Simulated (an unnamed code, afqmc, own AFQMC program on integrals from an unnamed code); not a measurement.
Timings for WSiH2: PBE, CCSDT(Q) and more

WSiH2 has 4 atoms, and is taken here as neutral and with spin multiplicity 9, which need not be its ground state. A run at the CCSDT(Q)/def2-SVP level (60 basis functions) needed 53 s in the unnamed code, on 1 thread of an Arm Neoverse V2.

Neighbour distances: W–Si 2.52 Å, Si–H 1.49 Å. Single points, computed with the unnamed code. Settings: core potential.

Method            Basis                       Energy (hartree)  Correlation energy (hartree)  Wall time  Hardware                                           Notes
PBE               def2-SVP (60 functions)     −357.25294        –                             1.9 s      1 thread, Arm Neoverse V2                          unrestricted
r²SCAN            def2-SVP (60 functions)     −357.39905        –                             4.8 s      1 thread, Arm Neoverse V2                          unrestricted
HF                def2-SVP (60 functions)     −356.21200        –                             0.54 s     1 thread, Arm Neoverse V2                          unrestricted
B3LYP             def2-SVP (60 functions)     −357.40058        –                             2.7 s      1 thread, Arm Neoverse V2                          unrestricted
PBE0              def2-SVP (60 functions)     −357.24593        –                             2.8 s      1 thread, Arm Neoverse V2                          unrestricted
ωB97M-V           def2-SVP (60 functions)     −357.24074        –                             12 s       1 thread, Arm Neoverse V2                          unrestricted
B2PLYP            def2-SVP (60 functions)     −357.02054        –                             2.5 s      1 thread, Arm Neoverse V2                          9 frozen orbitals; unrestricted
RPA@PBE           def2-SVP (60 functions)     −356.49582        −0.30907                      2.5 s      1 thread, Arm Neoverse V2                          9 frozen orbitals; unrestricted
SC-NEVPT2(12,11)  def2-SVP (60 functions)     −356.32801        –                             6.0 s      1 thread, Arm Neoverse V2                          frozen core; restricted open-shell
CCSD(T)           def2-SVP (60 functions)     −356.38006        −0.16805                      3.6 s      1 thread, Arm Neoverse V2                          9 frozen orbitals; unrestricted
CCSD(T)           def2-TZVPP (126 functions)  −356.54663        −0.21497                      12 s       1 × NVIDIA H100 + 1 thread, AMD EPYC 7R13 (Zen 3)  9 frozen orbitals; unrestricted
CCSDT(Q)          def2-SVP (60 functions)     −356.38103        −0.16903                      53 s       1 thread, Arm Neoverse V2                          9 frozen orbitals; unrestricted

No ratio to PBE/def2-SVP is drawn for the higher levels, because of different hardware or settings or searches for a lower state. CCSDT(Q)/def2-SVP lies 0.97 millihartree below CCSD(T)/def2-SVP. A busy host probably lengthened the run of CCSD(T)/def2-TZVPP.

The geometry is the same as above. Single point, run with afqmc (an in-house AFQMC program). Settings: def2-SVP (60 functions); unrestricted; 12 correlated electrons; integrals made beforehand. AFQMC/CISD (phaseless, with the CISD trial state; statistical error 0.06 millihartree) on one NVIDIA H100 GPU and 2 threads of an AMD EPYC 7R13 (Zen 3). Result: energy −356.38052 hartree.

A busy host probably lengthened the run of AFQMC/CISD.

The CCSDT(Q)/def2-SVP run was launched with:
    dft run in.yaml --threads 1 --pin off --events-out ev --progress --plain --max-ram 2393MiB

Times are wall-clock times, each measured once on a host shared with other jobs, which makes it rough. Other jobs may have used the GPU too. The unnamed code was a development build of December 2026, and later builds may differ in speed. Unless noted, its times include a search for a lower state from other starts. Results belong to these settings; their convergence is not shown here.
